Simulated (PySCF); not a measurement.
# How long does M06-L take for NdF2?

NdF2 has 3 atoms, and is taken here with a charge of +1 and with spin multiplicity 1. A run at the M06-L level (61 basis functions) took 2.4 s in PySCF, on 2 threads of an Arm Neoverse V1, building on an earlier run. Every run below took under ten seconds.

Neighbour distances: Nd–F 1.98 Å. Single points with forces, computed with PySCF 2.14.0. Settings: Nd lcecp-1-SVP with ECP49, F def2-SVP (61 functions); density fitting; 3 f electrons in the core, outside the multiplicity; started from an earlier run. Each one ran with 2 threads of an Arm Neoverse V1.

| Method | Energy (hartree) | HOMO–LUMO gap (eV) | Wall time |
| --- | --- | --- | --- |
| revPBE | −233.34230 | 5.68 | 2.0 s |
| M06-L | −233.34355 | 6.81 | 2.4 s |

No ratio is drawn from the two times, because of a start from an earlier run.

The M06-L run was launched with `OMP_NUM_THREADS=2 python run.py`.

Each time is the wall time of a single run on a shared host, where other jobs can slow it. The results hold for the settings shown, and need not be converged.
